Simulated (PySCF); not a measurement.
# Timings for C5H10PSi: TPSSh and M06-2X

C5H10PSi (SMILES CP1[CH-]C([SiH3])=CC1) has 17 atoms, and is taken here with a charge of −1 and with spin multiplicity 1. A run at the M06-2X/ma-def2-SVP level (184 basis functions) finished in 42 s in PySCF, on 1 thread of an Intel Xeon at 2.7 GHz. Every run below took under a minute.

Neighbour distances include: C–P 1.77 to 1.91 Å, Si–C 1.86 Å, C–C 1.36 to 1.50 Å, Si–H 1.47 to 1.48 Å. Single points, run with PySCF 2.14.0 (with in-house routines). Settings: density fitting. Each one ran with 1 thread of an Intel Xeon at 2.7 GHz.
- M06-2X (ma-def2-SVP, 184 functions; continuum solvent, tetrahydrofuran): 42 s; energy −826.96105 hartree, HOMO–LUMO gap 4.66 eV
- TPSSh-D3(BJ) (def2-SV(P), 126 functions): 27 s; energy −827.08081 hartree, HOMO–LUMO gap 3.04 eV

No ratio is drawn from the two times, since the runs differ in settings. The highest filled level lies above zero in at least one run, where the extra charge is then held only by the finite basis.

Each time is the wall time of a single run on a host shared with other jobs, which makes it rough. The results hold for the settings shown, and need not be converged.
